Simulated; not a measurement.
# La3AlO: results and run times by method

The system is a crystal of composition La3AlO. A relaxation of cell and atoms at the r²SCAN level (5 atoms, 8×8×8 k mesh) took 94 s, on 1 thread of an Arm Neoverse V1. Every run below took under five minutes.

Starting cell: 5 atoms, space group Pm-3m, edges of 5.031 Å, angles of 90°, 25.47 Å³ per atom. Relaxations of cell and atoms, computed with an electronic-structure code. Settings: an 8×8×8 k mesh; no spin polarisation.
- PBE (plane waves to 420 eV with PAW): 30 s on 1 thread of an Arm Neoverse V2; relaxed volume 25.61 Å³/atom, no gap
- r²SCAN (plane waves to 500 eV with PAW): 94 s on 1 thread of an Arm Neoverse V1; relaxed volume 25.58 Å³/atom, no gap

No ratio is drawn from the two times, since the runs differ in hardware and settings.

The r²SCAN run was launched with `dft run input.yaml --threads 1 --pin off --max-ram 2560MiB --backend cpu --events-out ev --progress --plain --runs-dir out`.

Each time is the wall time of a single run on a shared host, where other jobs can slow it. The times of the program are those of a development build of December 2026. Results belong to these settings; their convergence is not shown here.
